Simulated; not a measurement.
The cost of calculations on CH2AlFO

CH2AlFO has 6 atoms, and is taken here with a charge of +1 and with spin multiplicity 2. A run at the CCSD(T)/def2-TZVPP level (163 basis functions) finished in 87 s, on 2 threads of an Arm Neoverse V2. Every run below took under five minutes.

Neighbour distances include: Al–F 1.63 Å, Al–O 1.69 Å, Al–C 1.87 Å, C–O 1.51 Å. Single points, computed with an electronic-structure code. Settings: unrestricted. Each run used 2 threads of an Arm Neoverse V2.

Method     Basis                       Energy (hartree)  Correlation energy (hartree)  Wall time  Notes
PBE-D4     def2-TZVPP (163 functions)  −456.25330        –                             2.5 s
r²SCAN-D4  def2-TZVPP (163 functions)  −456.48558        –                             6.5 s
B3LYP-D4   def2-TZVPP (163 functions)  −456.63331        –                             3.9 s
PBE0-D4    def2-TZVPP (163 functions)  −456.27011        –                             4.1 s
ωB97M-V    def2-TZVPP (163 functions)  −456.52911        –                             15 s
B2PLYP     def2-TZVPP (163 functions)  −456.36022        –                             5.5 s      8 frozen orbitals
MP2        def2-QZVPP (301 functions)  −455.84104        −0.74327                      23 s       8 frozen orbitals
CCSD(T)    def2-TZVPP (163 functions)  −455.80890        −0.72864                      87 s       8 frozen orbitals

No ratio to PBE-D4/def2-TZVPP is drawn for the higher levels, because of different settings or searches for a lower state.

The CCSD(T)/def2-TZVPP run was launched with:
    dft run in.yaml --threads 2 --pin off --events-out ev --progress --plain --max-ram 4352MiB

Times are wall-clock times, each measured once on a host shared with other jobs, which makes it rough. The program was a development build of December 2026, and later builds may differ in speed. Unless noted, its times include a search for a lower state from other starts. Results belong to these settings; their convergence is not shown here.
